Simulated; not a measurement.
# What PBE and CCSD(T) cost for Al2H3S

Al2H3S has 6 atoms, and is taken here as neutral and with spin multiplicity 2. A run at the CCSD(T)/def2-TZVPP level (168 basis functions) needed 84 s, on 2 threads of an Intel Xeon Platinum 8259CL (Cascade Lake). Every run below took under five minutes.

Neighbour distances: Al–S 2.20 Å, Al–Al 2.56 Å, S–H 1.34 Å, Al–H 1.59 to 1.60 Å. Single points, run with an electronic-structure code. Settings: def2-TZVPP (168 functions); unrestricted. Each run used 2 threads of an Intel Xeon Platinum 8259CL (Cascade Lake).
- PBE-D4: 6.0 s; energy −884.42203 hartree
- r²SCAN-D4: 16 s; energy −884.78408 hartree
- B3LYP-D4: 10 s; energy −884.93931 hartree
- PBE0-D4: 11 s; energy −884.50124 hartree
- ωB97M-V: 24 s; energy −884.79522 hartree
- CCSD(T) (15 frozen orbitals): 84 s; energy −883.51261 hartree, correlation energy −0.36991 hartree

No ratio to PBE-D4 is drawn for the higher levels, because of different settings or searches for a lower state.

The CCSD(T) run was launched with `dft run in.yaml --threads 2 --pin off --events-out ev --progress --plain --max-ram 4352MiB`.

Each time is the wall time of a single run on a host shared with other jobs, which makes it rough. The times of the program are those of a development build of December 2026. Unless noted, its times include a search for a lower state from other starts. Results belong to these settings; their convergence is not shown here.
